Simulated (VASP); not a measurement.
# KScBP2HO9: results and run times by method

The system is a periodic cell of composition KScBP2HO9. A run at the r²SCAN level (30 atoms, 4×3×3 k mesh) took 5.8 min in VASP, on one NVIDIA H100 GPU and 4 MPI ranks on an AMD EPYC 7R13 (Zen 3). Every run below took under ten minutes.

Cell: 30 atoms, space group P-1, edges of 5.270, 8.274 and 8.389 Å, angles of 88.2°, 79.7° and 86.7°, 11.97 Å³ per atom. Single points with forces, stress and field gradients, computed with VASP 6.6.1. Settings: a 4×3×3 k mesh; no spin polarisation. Hardware for each run: one NVIDIA H100 GPU and 4 MPI ranks on an AMD EPYC 7R13 (Zen 3).
- PBE (plane waves to 520 eV with PAW (B, H, K_sv, O, P, Sc_sv); symmetry off): 4.9 min; gap 5.02 eV, pressure 2.3 GPa, largest force 0.127 eV/Å
- r²SCAN (plane waves to 580 eV with PAW (B, H, K_sv, O, P, Sc_sv)): 5.8 min; gap 5.66 eV, pressure −2.7 GPa, largest force 0.786 eV/Å

No cost ratio is given, since the runs differ in settings. The time of r²SCAN includes a first step with PBE, which took 2.7 min. A busy host probably lengthened the runs of PBE and r²SCAN.

Each step of the r²SCAN run was launched with `mpirun -np 4 vasp_std > vasp.out`.

Each time is the wall time of a single run on a shared host, where other jobs can slow it. Other jobs may have used the GPU too. Gaps are read on the k mesh, which can miss the band edges. Results belong to these settings; their convergence is not shown here.
